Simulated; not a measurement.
# How long does r²SCAN take for BGeH3?

BGeH3 has 5 atoms, and is taken here as neutral and with spin multiplicity 1. A run at the r²SCAN-D4/def2-SVP level (61 basis functions) needed 1.3 s, on 1 thread of an Intel Xeon Platinum 8375C (Ice Lake). Every run below took under ten seconds.

Neighbour distances: B–Ge 2.00 Å, B–H 1.19 to 1.23 Å. Single points, run with an electronic-structure code. Hardware for each run: 1 thread of an Intel Xeon Platinum 8375C (Ice Lake).
- r²SCAN-D4 (def2-SVP, 61 functions; no search from other starts): 1.3 s; energy −2103.25930 hartree, HOMO–LUMO gap 1.56 eV
- HF (STO-3G, 26 functions): 0.28 s; energy −2077.75159 hartree

No ratio is drawn from the two times, since the runs differ in settings.

The r²SCAN-D4/def2-SVP run was launched with `dft run input.yaml --threads 1 --pin off --max-ram 2610MiB --events-out events.jsonl --progress --plain --runs-dir runs`.

Each time is the wall time of a single run on a host shared with other jobs, which makes it rough. The program was a development build of December 2026, and later builds may differ in speed. Unless noted, its times include a search for a lower state from other starts. The results hold for the settings shown, and need not be converged.
